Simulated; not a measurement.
# Timings for Cd48NSe47: PBEsol and HSE06

The system is a supercell of composition Cd48NSe47. A run at the HSE06 level (96 atoms, 1×1×1 shifted k mesh) finished in 7.3 min, on one NVIDIA GB200 GPU and 8 threads of an Arm Neoverse V2. Every run below took under ten minutes.

Cell: 96 atoms, edges of 12.907, 14.903 and 14.042 Å, angles of 90°, 28.13 Å³ per atom. Single point with forces, populations and analysis of states, run with an electronic-structure code. Settings: plane waves to 420 eV with PAW; a 1×1×1 shifted k mesh; spin-polarised; symmetry off. HSE06 took 7.3 min on one NVIDIA GB200 GPU and 8 threads of an Arm Neoverse V2. Result: gap 0.19 eV, largest force 0.090 eV/Å, net moment 1.00 μB.

At one k point in this cell, the results of HSE06 may be off.

Starting cell: 96 atoms, edges of 12.907, 14.903 and 14.042 Å, angles of 90°, 28.13 Å³ per atom. Its atoms' positions may differ from those above. Relaxation of the atoms, computed with an electronic-structure code. Further output: populations. Settings: plane waves to 420 eV with PAW; a 1×1×1 shifted k mesh; spin-polarised; symmetry off. PBEsol took 23 s on one NVIDIA GB200 GPU and 8 threads of an Arm Neoverse V2. Result: no gap.

The HSE06 run was launched with `dft run in.yaml --threads 8 --pin off --max-ram 118750MiB --runs-dir r --events-out ev --progress --plain --backend cuda --devices 0, --max-vram 170GiB`.

Times are wall-clock times, each measured once on a shared host, where other jobs can slow it. Other jobs may have used the GPU too. The program was a development build of December 2026, and later builds may differ in speed. With spin, its times can include a search for a lower state. Gaps lie between the cell's highest filled and lowest empty level on the k mesh. The 1×1×1 mesh is coarse, and a denser one would cost more. Some runs may not have reached the lowest state. Results belong to these settings; their convergence is not shown here.
